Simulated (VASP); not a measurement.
The cost of calculations on Sn3

The system is a slab of composition Sn3. A run at the r²SCAN level (3 atoms, 6×6×1 k mesh) needed 3.5 min in VASP, with 1 MPI rank on an Intel Xeon Platinum 8488C (Sapphire Rapids).

Starting cell: 3 atoms, edges of 3.214, 4.501 and 19.204 Å, angles of 90°, 90° and 110.9°. Relaxation of the atoms, run with VASP 6.6.1. Settings: plane waves to 520 eV with PAW (Sn_d); a 12×8×1 k mesh; no spin polarisation. PBE took 17 min with 1 MPI rank on an Intel Xeon. Result: no gap.

Another structure of this composition: 3 atoms, edges of 3.382, 3.382 and 21.523 Å, angles of 90°, 90° and 60°. Single point with forces and stress, run with VASP 6.6.1. Settings: plane waves to 520 eV with PAW (Sn_d); a 6×6×1 k mesh; no spin polarisation. r²SCAN took 3.5 min with 1 MPI rank on an Intel Xeon Platinum 8488C (Sapphire Rapids). Result: no gap, largest force 0.297 eV/Å.

The time of r²SCAN includes a first step with PBE, which took 29 s.

Each step of the r²SCAN run was launched with:
    mpirun -np 1 vasp_std > vasp.out

Times are wall-clock times, each measured once on a shared host, where other jobs can slow it. The results hold for the settings shown, and need not be converged.
